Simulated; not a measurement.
# C2H6O2Si at 11 levels of theory: results, times and hardware

C2H6O2Si (SMILES C1CO[SiH2]O1) has 11 atoms, and is taken here as neutral and with spin multiplicity 1. A run at the CCSD(T)/def2-TZVPP level (250 basis functions) needed 2.0 min, on 4 threads of an Arm Neoverse V2.

Neighbour distances include: Si–O 1.65 Å, C–O 1.42 Å, C–C 1.53 Å, Si–H 1.48 Å. Single points, computed with an electronic-structure code. Each one ran with 4 threads of an Arm Neoverse V2.

| Method | Basis | Energy (hartree) | Correlation energy (hartree) | HOMO–LUMO gap (eV) | Dipole (D) | Wall time | Notes |
| --- | --- | --- | --- | --- | --- | --- | --- |
| BLYP-D4 | def2-TZVPP (250 functions) | −519.87545 | – | 6.17 | – | 2.0 s |  |
| revPBE-D4 | def2-TZVPP (250 functions) | −519.81500 | – | 6.18 | – | 2.0 s |  |
| B97M-V | def2-TZVPP (250 functions) | −519.81130 | – | 6.79 | – | 10 s |  |
| r²SCAN-D4 | def2-TZVPP (250 functions) | −519.78392 | – | 6.90 | 1.30 | 4.3 s | also forces |
| BHLYP-D4 | def2-TZVPP (250 functions) | −519.82105 | – | 10.96 | – | 2.5 s |  |
| HSE06-D4 | def2-TZVPP (250 functions) | −519.53891 | – | 7.82 | – | 2.8 s |  |
| PBE0-D4 | def2-TZVPP (250 functions) | −519.55740 | – | 8.60 | – | 3.0 s |  |
| PBE-QIDH | def2-TZVPP (250 functions) | −519.43830 | – | – | – | 6.0 s | 9 frozen orbitals |
| MP2 | def2-QZVPP (478 functions) | −519.07656 | −0.98970 | – | – | 18 s | 9 frozen orbitals |
| RPA@PBE | def2-TZVPP (250 functions) | −519.49290 | −1.48954 | – | – | 4.4 s | 9 frozen orbitals |
| CCSD(T) | def2-TZVPP (250 functions) | −519.05787 | −0.99151 | – | – | 2.0 min | 9 frozen orbitals |

At the same numerical settings on the same kind of machine, PBE-QIDH/def2-TZVPP took about 3.1 times as long as BLYP-D4/def2-TZVPP, RPA@PBE/def2-TZVPP about 2.2 times and CCSD(T)/def2-TZVPP about 60 times. No ratio to BLYP-D4/def2-TZVPP is drawn for r²SCAN-D4/def2-TZVPP or MP2/def2-QZVPP, since the runs differ in settings.

The CCSD(T)/def2-TZVPP run was launched with `dft run in.yaml --threads 4 --pin off --events-out ev --progress --plain --max-ram 10444MiB`.

Each time is the wall time of a single run on a shared host, where other jobs can slow it. The program was a development build of December 2026, and later builds may differ in speed. Unless noted, its times include a search for a lower state from other starts. The results hold for the settings shown, and need not be converged.
